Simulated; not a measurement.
# The cost of calculations on C3H7BOS

C3H7BOS (SMILES S[BH2-]C1=[O+]CC1) has 13 atoms, and is taken here as neutral and with spin multiplicity 1. A run at the CCSD(T)/def2-SVP level (123 basis functions) took 13 s, on 2 threads of an Intel Xeon Platinum 8375C (Ice Lake).

Neighbour distances include: B–S 2.00 Å, C–O 1.35 to 1.46 Å, C–C 1.52 to 1.54 Å, B–C 1.55 Å. Single points, run with an electronic-structure code. Each run used 2 threads of an Intel Xeon Platinum 8375C (Ice Lake).

| Method | Basis | Energy (hartree) | Correlation energy (hartree) | Wall time | Notes |
| --- | --- | --- | --- | --- | --- |
| MP2 | def2-TZVPP (295 functions) | −615.80648 | −1.02474 | 7.8 s | 10 frozen orbitals |
| CCSD(T) | def2-SVP (123 functions) | −615.30923 | −0.91304 | 13 s | 10 frozen orbitals |

No cost ratio is given, since the runs differ in settings.

The CCSD(T)/def2-SVP run was launched with `dft run input.yaml --threads 2 --pin off --max-ram 5220MiB --events-out events.jsonl --progress --plain --runs-dir runs`.

Each time is the wall time of a single run on a host shared with other jobs, which makes it rough. The program was a development build of December 2026, and later builds may differ in speed. Unless noted, its times include a search for a lower state from other starts. Results belong to these settings; their convergence is not shown here.
